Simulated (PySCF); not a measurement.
# The cost of calculations on C7H12BN

C7H12BN (SMILES CC1CCB(C#N)CC1) has 21 atoms, and is taken here as neutral and with spin multiplicity 1. An NMR calculation at the PBE0/pcSseg-1 level (213 basis functions) took 28 s in PySCF, on 1 thread of an Intel Xeon 6975P-C (Granite Rapids).

Neighbour distances: C–N 1.16 Å, C–C 1.52 to 1.53 Å, B–C 1.55 to 1.56 Å, C–H 1.10 to 1.11 Å. NMR calculations, computed with PySCF 2.14.0 (with in-house routines). Settings: pcSseg-1 (213 functions); density fitting. Each one ran with 1 thread of an Intel Xeon 6975P-C (Granite Rapids).

| Method | Mean C shielding (ppm) | Mean H shielding (ppm) | HOMO–LUMO gap (eV) | Wall time | Notes |
| --- | --- | --- | --- | --- | --- |
| CAM-B3LYP | 137.1 | 30.08 | 8.84 | 37 s |  |
| PBE0 | 138.8 | 29.98 | 6.31 | 28 s | also field gradients |

No ratio is drawn from the two times, since the runs differ in settings.

Times are wall-clock times, each measured once on a shared host, where other jobs can slow it. Results belong to these settings; their convergence is not shown here.
